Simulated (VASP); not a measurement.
# Timings for CuGe3Sb2I: PBE and r²SCAN

The system is a crystal of composition CuGe3Sb2I. A run at the r²SCAN level (7 atoms, 8×4×8 k mesh) took 40 min in VASP, with 1 MPI rank on an Intel Xeon.

Cell: 7 atoms, space group Pmm2, edges of 4.100, 10.014 and 4.415 Å, angles of 90°, 25.90 Å³ per atom. Single points with forces, stress and fields on a grid, run with VASP 6.6.1. Settings: an 8×4×8 k mesh; no spin polarisation.
- PBE (plane waves to 600 eV with PAW (Cu, Ge_d, I, Sb)): 16 min with 1 MPI rank on an Intel Xeon Platinum 8259CL (Cascade Lake); no gap, pressure 0.0 GPa, largest force 0.018 eV/Å
- r²SCAN (plane waves to 660 eV with PAW (Cu, Ge_d, I, Sb)): 40 min with 1 MPI rank on an Intel Xeon; no gap, pressure −1.5 GPa, largest force 0.265 eV/Å

No ratio is drawn from the two times, since the runs differ in hardware and settings. The time of r²SCAN includes a first step with PBE, which took 14 min.

Each step of the r²SCAN run was launched with `mpirun -np 1 vasp_std > vasp.out`.

Times are wall-clock times, each measured once on a host shared with other jobs, which makes it rough. Results belong to these settings; their convergence is not shown here.
